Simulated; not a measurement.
SbN at 3 levels of theory: results, times and hardware

The system is a periodic cell of composition SbN. A run at the G₀W₀@PBE level (4 atoms, 4×3×2 k mesh) finished in 21 min, on 4 threads of an Intel Xeon at 2.5 GHz (Skylake/Cascade Lake).

Cell: 4 atoms, space group P1, edges of 3.322, 3.910 and 5.992 Å, angles of 91.3°, 91.6° and 90.2°, 19.45 Å³ per atom. Single points, run with an electronic-structure code. Settings: no spin polarisation.

Method    Basis        k mesh  Gap (eV)  Pressure (GPa)  Largest force (eV/Å)  Wall time  Hardware                                                 Notes
PBE       PAW, 420 eV  8×7×5   1.14      0.4             0.123                 19 s       2 threads, Intel Xeon at 2.5 GHz (Skylake/Cascade Lake)  also forces and stress
HSE06     PAW, 600 eV  6×5×3   2.11      –               0.952                 4.0 min    4 threads, AMD EPYC (Zen 3)                              also forces
G₀W₀@PBE  PAW, 500 eV  4×3×2   2.11      –               –                     21 min     4 threads, Intel Xeon at 2.5 GHz (Skylake/Cascade Lake)  486 empty bands; screening to 300 eV; contour deformation

No ratio to PBE is drawn for HSE06 or G₀W₀@PBE, since the runs differ in hardware and settings. The 2.11 eV of G₀W₀@PBE is a quasiparticle gap; its starting point has 1.49 eV.

The G₀W₀@PBE run was launched with:
    dft run input.yaml --threads 4 --pin off --max-ram 12288MiB --backend cpu --events-out ev --progress --plain --runs-dir out

Times are wall-clock times, each measured once on a shared host, where other jobs can slow it. The times of the program are those of a development build of December 2026. Gaps are read on the k mesh, which can miss the band edges. Results belong to these settings; their convergence is not shown here.
